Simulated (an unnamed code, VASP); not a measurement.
# Mg2TiTe4 at 2 levels of theory: results, times and hardware

The system is a crystal of composition Mg2TiTe4. A relaxation of cell and atoms at the r²SCAN+rVV10 level (7 atoms, 6×6×6 k mesh) finished in 2.4 min in the unnamed code, on 4 threads of an Arm Neoverse V1.

Starting cell: 7 atoms, space group I4/mmm, edges of 7.885 Å, angles of 139.8°, 139.8° and 58.2°, 28.96 Å³ per atom. Relaxation of cell and atoms, run with the unnamed code. Further output: fields on a grid. Settings: plane waves to 500 eV with PAW; a 6×6×6 k mesh; no spin polarisation. r²SCAN+rVV10 took 2.4 min on 4 threads of an Arm Neoverse V1. Result: relaxed volume 29.64 Å³/atom, no gap.

The cell is the same as at the start above. Single point with forces, stress and fields on a grid, run with VASP 6.6.1. Settings: plane waves to 600 eV with PAW (Mg, Te, Ti_sv); a 6×6×6 k mesh; no spin polarisation; PBEsol, with 1 MPI rank on an AMD EPYC (Zen 5). Result: no gap, pressure 0.0 GPa, largest force 0.009 eV/Å.

The r²SCAN+rVV10 run was launched with `dft run input.yaml --threads 4 --pin off --max-ram 4608MiB --backend cpu --events-out ev --progress --plain --runs-dir out`.

Times are wall-clock times, each measured once on a host shared with other jobs, which makes it rough. The times of the unnamed code are those of a development build of December 2026. Results belong to these settings; their convergence is not shown here.
